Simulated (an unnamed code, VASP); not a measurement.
# The cost of calculations on BeO

The system is a crystal of composition BeO. A run at the G₀W₀@PBE level (4 atoms, 3×3×2 k mesh) finished in 20 s in VASP, with 4 MPI ranks on an Intel Xeon Platinum 8259CL (Cascade Lake).

Cell: 4 atoms, space group P6_3mc, edges of 2.694, 2.694 and 4.393 Å, angles of 90°, 90° and 120°, 6.90 Å³ per atom. Single points, run with VASP 6.6.1. Settings: no spin polarisation.

| Method | Basis | k mesh | Gap (eV) | Pressure (GPa) | Largest force (eV/Å) | Wall time | Hardware | Notes |
| --- | --- | --- | --- | --- | --- | --- | --- | --- |
| PBE | PAW (Be_GW, O_GW), 500 eV | 6×6×3 | 7.61 | – | 0.102 | 8.9 s | 1 MPI rank, Intel Xeon Platinum 8488C (Sapphire Rapids) | also forces, stress and fields on a grid |
| r²SCAN | PAW (Be, O), 640 eV | 4×4×2 | 8.49 | −1.2 | 0.123 | 56 s | 1 MPI rank, Intel Xeon 6975P-C (Granite Rapids) | also forces, stress and bands on a path |
| HSE06 | PAW (Be, O), 520 eV | 6×6×4 | 9.48 | −2.6 | 0.112 | 13 min | 1 MPI rank, Intel Xeon Platinum 8375C (Ice Lake) | also forces and stress |
| PBE0 | PAW (Be, O), 520 eV | 6×6×4 | 10.25 | −2.5 | 0.112 | 12 min | 1 MPI rank, Intel Xeon Platinum 8375C (Ice Lake) | also forces and stress |
| PBE0 | PAW (Be, O), 520 eV | 8×8×4 | 10.24 | −2.5 | 0.112 | 25 min | 1 MPI rank, Intel Xeon Platinum 8488C (Sapphire Rapids) | also forces, stress and fields on a grid |
| G₀W₀@HSE06 | PAW (Be_GW, O_GW), 500 eV | 3×3×2 | 11.19 | – | – | 93 s | 4 MPI ranks, Intel Xeon Platinum 8259CL (Cascade Lake) | 184 bands; screening to 200 eV; PRECFOCK = Fast |
| G₀W₀@PBE | PAW (Be_GW, O_GW), 500 eV | 3×3×2 | 10.38 | – | – | 20 s | 4 MPI ranks, Intel Xeon Platinum 8259CL (Cascade Lake) | 184 bands; screening to 200 eV; PRECFOCK = Fast |
| G₀W₀@PBE0 | PAW (Be_GW, O_GW), 500 eV | 3×3×2 | 11.49 | – | – | 75 s | 4 MPI ranks, Intel Xeon Platinum 8259CL (Cascade Lake) | 184 bands; screening to 200 eV; PRECFOCK = Fast |

No ratio to PBE is drawn for the higher levels, since the runs differ in hardware or settings. The 11.19 eV of G₀W₀@HSE06 is a quasiparticle gap; its starting point has 9.57 eV. The times of HSE06, PBE0 (6×6×4 mesh) and PBE0 (8×8×4 mesh) include a first step with PBE, which took 4.7 s, 5.8 s and 7.3 s. Of the 75 s for G₀W₀@PBE0, the GW step itself took 11 s.

The starting cell is the same as above. Relaxations of cell and atoms, run with the unnamed code. Settings: no spin polarisation.

| Method | Basis | k mesh | Relaxed volume (Å³/atom) | Gap (eV) | Hardware |
| --- | --- | --- | --- | --- | --- |
| PBE | PAW, 420 eV | 11×11×6 | 7.01 | 7.45 | 2 threads, Arm Neoverse V2 |
| r²SCAN | PAW, 500 eV | 9×9×6 | 6.85 | 8.55 | 1 thread, AMD EPYC (Zen 3) |
| PBE0 | PAW, 420 eV | 6×6×4 | 6.81 | 10.39 | 1 × NVIDIA H100 + 2 threads, AMD EPYC 7R13 (Zen 3) |

No ratio to PBE is drawn for r²SCAN or PBE0, since the runs differ in hardware and settings.

Each step of the G₀W₀@PBE run was launched with `mpirun -np 4 vasp_std > vasp.out`.

Each time is the wall time of a single run on a shared host, where other jobs can slow it. The unnamed code was a development build of December 2026. Gaps are read on the k mesh, which can miss the band edges. The 3×3×2 and 4×4×2 meshes are coarse, and a denser one would cost more. Results belong to these settings; their convergence is not shown here.
